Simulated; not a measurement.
# The cost of calculations on B2GeH4Cl2

B2GeH4Cl2 (SMILES B[BH][GeH]([Cl])[Cl]) has 9 atoms, and is taken here as neutral and with spin multiplicity 1. A run at the r²SCAN-D4/def2-SVP level (116 basis functions) took 1.9 s, on 2 threads of an Intel Xeon Platinum 8488C (Sapphire Rapids).

Neighbour distances include: Ge–Cl 2.14 Å, B–Ge 2.06 Å, B–B 1.59 Å, Ge–H 1.55 Å. Single points, run with an electronic-structure code. Each run used 2 threads of an Intel Xeon Platinum 8488C (Sapphire Rapids).
- r²SCAN-D4 (def2-SVP, 116 functions; no search from other starts): 1.9 s; energy −3048.84310 hartree, HOMO–LUMO gap 3.72 eV
- HF (STO-3G, 50 functions): 0.36 s; energy −3012.07226 hartree

No ratio is drawn from the two times, since the runs differ in settings.

The r²SCAN-D4/def2-SVP run was launched with `dft run input.yaml --threads 2 --pin off --max-ram 4350MiB --events-out events.jsonl --progress --plain --runs-dir runs`.

Times are wall-clock times, each measured once on a host shared with other jobs, which makes it rough. The times of the program are those of a development build of December 2026. Unless noted, its times include a search for a lower state from other starts. Results belong to these settings; their convergence is not shown here.
